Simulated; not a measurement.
# The cost of calculations on CH4B2S

CH4B2S (SMILES BC1=[S+][BH2-]1) has 8 atoms, and is taken here as neutral and with spin multiplicity 1. A run at the r²SCAN-D4/def2-SVP level (80 basis functions) needed 2.5 s, on 2 threads of an Intel Xeon at 2.5 GHz (Skylake/Cascade Lake).

Neighbour distances: C–S 1.64 Å, B–S 1.94 Å, B–C 1.46 to 1.59 Å, B–H 1.17 to 1.18 Å. Single points, computed with an electronic-structure code. Each run used 2 threads of an Intel Xeon at 2.5 GHz (Skylake/Cascade Lake).

| Method | Basis | Energy (hartree) | HOMO–LUMO gap (eV) | Wall time | Notes |
| --- | --- | --- | --- | --- | --- |
| r²SCAN-D4 | def2-SVP (80 functions) | −488.05858 | 3.42 | 2.5 s | no search from other starts |
| HF | STO-3G (28 functions) | −481.59087 | – | 0.46 s |  |

No cost ratio is given, since the runs differ in settings.

The r²SCAN-D4/def2-SVP run was launched with `dft run input.yaml --threads 2 --pin off --max-ram 4350MiB --events-out events.jsonl --progress --plain --runs-dir runs`.

Times are wall-clock times, each measured once on a host shared with other jobs, which makes it rough. The program was a development build of December 2026, and later builds may differ in speed. Unless noted, its times include a search for a lower state from other starts. Results belong to these settings; their convergence is not shown here.
